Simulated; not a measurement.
The cost of calculations on Ga2O3

The system is a periodic cell of composition Ga2O3. A run at the HSE06 level (120 atoms, 1×1×1 shifted k mesh) took 83 s, on one NVIDIA GB300 GPU and 8 threads of an Arm Neoverse V2.

Cell: 120 atoms, space group P1, edges of 10.000, 10.000 and 13.448 Å, angles of 90°, 90° and 120°, 9.71 Å³ per atom. Single points with forces, populations and analysis of states, run with an electronic-structure code. Settings: plane waves to 420 eV with PAW; a 1×1×1 shifted k mesh; no spin polarisation; symmetry off. Hardware for each run: one NVIDIA GB300 GPU and 8 threads of an Arm Neoverse V2.

Method  Gap (eV)  Largest force (eV/Å)  Wall time
PBE     0.95      29.832                6.1 s
HSE06   2.22      30.107                83 s

No cost ratio is given, because of a GPU on a shared host. From PBE to HSE06 the gap goes from 0.95 to 2.22 eV. The forces show that the atoms are well away from equilibrium.

Times are wall-clock times, each measured once on a host shared with other jobs, which makes it rough. Other jobs may have used the GPU too. The program was a development build of December 2026, and later builds may differ in speed. Gaps are read on the k mesh, which can miss the band edges. The 1×1×1 mesh is coarse, and a denser one would cost more. The results hold for the settings shown, and need not be converged.
